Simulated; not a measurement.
Sr2O3: results and run times by method

Sr2O3 has 5 atoms, and is taken here as neutral and with spin multiplicity 1. A run at the CCSD(T)/def2-TZVPP level (173 basis functions) took 69 s, on 4 threads of an Arm Neoverse V2, building on an earlier run. Every run below took under five minutes.

Neighbour distances: Sr–Sr 3.24 Å, Sr–O 2.17 to 2.33 Å, O–O 1.49 Å. Single points, computed with an electronic-structure code. Settings: no search from other starts; core potential; started from an earlier run. Each run used 4 threads of an Arm Neoverse V2.

Method     Basis                       Energy (hartree)  Correlation energy (hartree)  HOMO–LUMO gap (eV)  Dipole (D)  Wall time  Notes
LDA        def2-TZVP (159 functions)   −285.50470        –                             1.96                –           0.80 s
PBE-D4     def2-TZVP (159 functions)   −287.06419        –                             1.71                0.89        1.7 s      also forces
r²SCAN-D4  def2-TZVP (159 functions)   −287.20370        –                             2.36                –           2.8 s
HF         def2-TZVP (159 functions)   −285.41377        –                             8.12                –           0.70 s
HSE06-D4   def2-TZVP (159 functions)   −287.00586        –                             2.88                –           1.7 s
PBE0-D4    def2-TZVP (159 functions)   −287.01825        –                             3.57                –           1.8 s
PBE-QIDH   def2-TZVP (159 functions)   −286.86578        –                             –                   –           3.4 s      3 frozen orbitals
MP2        def2-TZVP (159 functions)   −286.50607        −1.09229                      –                   –           1.4 s      3 frozen orbitals
RPA@PBE    def2-TZVP (159 functions)   −286.93528        −1.60175                      –                   –           3.0 s      3 frozen orbitals
CCSD(T)    def2-TZVPP (173 functions)  −286.64590        −1.22739                      –                   –           69 s       3 frozen orbitals

No ratio to PBE-D4/def2-TZVP is drawn for the higher levels, since the runs differ in settings.

The CCSD(T)/def2-TZVPP run was launched with:
    dft run in.yaml --threads 4 --pin off --events-out ev --progress --plain --max-ram 3916MiB

Times are wall-clock times, each measured once on a shared host, where other jobs can slow it. The program was a development build of December 2026, and later builds may differ in speed. The results hold for the settings shown, and need not be converged.
